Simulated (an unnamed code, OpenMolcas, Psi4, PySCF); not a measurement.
# InN2H5: results and run times by method

InN2H5 (SMILES [NH2][InH][NH2]) has 8 atoms, and is taken here as neutral and with spin multiplicity 1. A run at the CCSD(T)/def2-SVP level (79 basis functions) finished in 20 s in the unnamed code, on 1 thread of an Intel Xeon Platinum 8259CL (Cascade Lake).

Neighbour distances: In–N 2.02 Å, In–H 1.70 Å, N–H 1.01 Å. Single points, run with the unnamed code. Settings: def2-SVP (79 functions); core potential. Each one ran with 1 thread of an Intel Xeon Platinum 8259CL (Cascade Lake).

| Method | Energy (hartree) | Correlation energy (hartree) | HOMO–LUMO gap (eV) | Wall time | Notes |
| --- | --- | --- | --- | --- | --- |
| PBE | −302.40494 | – | 4.09 | 6.9 s |  |
| SVWN5 | −301.30518 | – | 4.03 | 5.4 s |  |
| r²SCAN | −302.54975 | – | 4.63 | 11 s |  |
| HF | −300.91598 | – | 12.11 | 3.3 s |  |
| B3LYP | −302.61263 | – | 5.64 | 12 s |  |
| PBE0 | −302.41384 | – | 6.17 | 8.1 s |  |
| ωB97M-V | −302.43665 | – | 10.08 | 61 s |  |
| B2PLYP | −302.15046 | – | – | 12 s | 6 frozen orbitals |
| MP2 | −301.36066 | −0.44468 | – | 5.7 s | 6 frozen orbitals |
| RPA@PBE | −301.60539 | −0.73014 | – | 14 s | 6 frozen orbitals |
| CCSD(T) | −301.40430 | −0.48833 | – | 20 s | 6 frozen orbitals |

On like hardware and at like settings, ωB97M-V took about 8.8 times as long as PBE, B2PLYP about 1.8 times and RPA@PBE about 2.0 times. No ratio to PBE is drawn for MP2 or CCSD(T), since the runs differ in settings. MP2 gives 91 % of the correlation energy of CCSD(T).

The geometry is the same as above. Single points, computed with Psi4 1.11. Settings: def2-SVP (79 functions); core potential.

| Method | Energy (hartree) | Correlation energy (hartree) | HOMO–LUMO gap (eV) | Dipole (D) | Notes |
| --- | --- | --- | --- | --- | --- |
| SVWN5 | −301.30518 | – | 4.03 | 0.67 | also forces |
| r²SCAN | −302.54993 | – | 4.63 | 0.46 | also forces |
| HF | −300.91598 | – | 12.11 | 0.00 |  |
| CAM-B3LYP | −302.46966 | – | 8.38 | 0.34 | also forces |
| DSD-PBEP86 | −301.85564 | – | – | – | 6 frozen orbitals; density fitting for correlation |
| MP2 | −301.36066 | −0.44468 | – | – | 6 frozen orbitals |
| MP3 | −301.38082 | −0.46484 | – | – | 6 frozen orbitals |
| CCSD(T) | −301.40430 | −0.48833 | – | – | 6 frozen orbitals |

MP2 gives 91 % of the correlation energy of CCSD(T).

The geometry is the same as above. Single points, computed with OpenMolcas 26.06. Settings: def2-SVP (79 functions); core potential. Hardware for each run: 1 thread of an AMD EPYC 7R43 (Zen 3).

| Method | Energy (hartree) | Correlation energy (hartree) | HOMO–LUMO gap (eV) | Dipole (D) | Notes |
| --- | --- | --- | --- | --- | --- |
| PBE | −302.40495 | – | 4.09 | 0.62 | also forces |
| r²SCAN | −302.54966 | – | 4.63 | 0.46 | also forces |
| HF | −300.91598 | – | 12.11 | 0.00 | also forces |
| B3LYP | −302.61263 | – | 5.64 | 0.44 | also forces |
| B2PLYP | −302.15046 | – | – | – | 6 frozen orbitals |
| MP2 | −301.36066 | −0.44468 | – | – | 6 frozen orbitals |
| CCSD(T) | −301.40430 | −0.48833 | – | – | 6 frozen orbitals |

MP2 gives 91 % of the correlation energy of CCSD(T).

The geometry is the same as above. Single points, run with PySCF 2.14.0. Settings: def2-SVP (79 functions); core potential. Hardware for each run: 1 thread of an AMD EPYC 9R45 (Zen 5).

| Method | Energy (hartree) | Correlation energy (hartree) | HOMO–LUMO gap (eV) | Dipole (D) | Notes |
| --- | --- | --- | --- | --- | --- |
| BP86 | −302.66290 | – | 4.11 | 0.63 | also forces |
| HF | −300.91598 | – | 12.11 | 0.00 | also forces |
| PBE0 | −302.41384 | – | 6.17 | 0.37 | also forces |
| B2PLYP | −302.15046 | – | – | – | 6 frozen orbitals |
| MP2 | −301.36066 | −0.44468 | – | – | 6 frozen orbitals; also forces |

The CCSD(T) (unnamed code) run was launched with `dft run in.yaml --threads 1 --pin off --max-ram 3480MiB --events-out events.jsonl --progress --plain --runs-dir runs`.

Times are wall-clock times, each measured once on a host shared with other jobs, which makes it rough. The times of the unnamed code are those of a development build of December 2026. Unless noted, its times include a search for a lower state from other starts. Results belong to these settings; their convergence is not shown here.
